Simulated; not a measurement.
# The cost of calculations on ZnN3H9Cl3

ZnN3H9Cl3 has 16 atoms, and is taken here with a charge of −1 and with spin multiplicity 1. A run at the RPA@PBE/def2-SVPD level (247 basis functions) finished in 11 s, on 4 threads of an Arm Neoverse V2, building on an earlier run. Every run below took under a minute.

Neighbour distances: Zn–Cl 2.30 to 2.50 Å, Zn–N 2.12 to 2.27 Å, N–H 1.02 to 1.04 Å. No bond of normal length joins Cl and ZnN3H9Cl2, which come within 2.27 Å. Single points, run with an electronic-structure code. Settings: no search from other starts; started from an earlier run. Each run used 4 threads of an Arm Neoverse V2.

| Method | Basis | Energy (hartree) | Correlation energy (hartree) | HOMO–LUMO gap (eV) | Wall time | Notes |
| --- | --- | --- | --- | --- | --- | --- |
| PBE-D4 | def2-TZVPD (381 functions) | −3329.06371 | – | 4.19 | 8.5 s | also forces |
| r²SCAN-D4 | def2-TZVPD (381 functions) | −3329.90318 | – | 5.06 | 14 s |  |
| PBE0-D4 | def2-TZVPD (381 functions) | −3329.20854 | – | 6.13 | 16 s |  |
| r²SCANh-D4 | def2-TZVPD (381 functions) | −3329.87543 | – | 5.73 | 21 s |  |
| B2PLYP | def2-TZVPD (381 functions) | −3329.25813 | – | – | 25 s | 27 frozen orbitals |
| MP2 | def2-SVPD (247 functions) | −3325.82008 | −1.38704 | – | 6.5 s | 27 frozen orbitals |
| RPA@PBE | def2-SVPD (247 functions) | −3326.46293 | −2.11136 | – | 11 s | 27 frozen orbitals |

No ratio to PBE-D4/def2-TZVPD is drawn for the higher levels, since the runs differ in settings.

The RPA@PBE/def2-SVPD run was launched with `dft run in.yaml --threads 4 --pin off --events-out ev --progress --plain --max-ram 4787MiB`.

Times are wall-clock times, each measured once on a host shared with other jobs, which makes it rough. The times of the program are those of a development build of December 2026. Results belong to these settings; their convergence is not shown here.
